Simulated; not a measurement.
# The cost of calculations on HfRh2Cd

The system is a crystal of composition HfRh2Cd. A relaxation of cell and atoms at the r²SCAN level (4 atoms, 12×12×12 k mesh) needed 3.1 min, on 1 thread of an Arm Neoverse V1. Every run below took under five minutes.

Starting cell: 4 atoms, space group Fm-3m, edges of 4.567 Å, angles of 60°, 16.84 Å³ per atom. Relaxations of cell and atoms, computed with an electronic-structure code. Settings: a 12×12×12 k mesh; no spin polarisation. Each one ran with 1 thread of an Arm Neoverse V1.
- PBE (plane waves to 420 eV with PAW): 56 s; relaxed volume 16.81 Å³/atom, no gap
- r²SCAN (plane waves to 500 eV with PAW): 3.1 min; relaxed volume 16.40 Å³/atom, no gap

No ratio is drawn from the two times, since the runs differ in settings.

The r²SCAN run was launched with `dft run input.yaml --threads 1 --pin off --max-ram 2560MiB --backend cpu --events-out ev --progress --plain --runs-dir out`.

Each time is the wall time of a single run on a host shared with other jobs, which makes it rough. The program was a development build of December 2026, and later builds may differ in speed. Results belong to these settings; their convergence is not shown here.
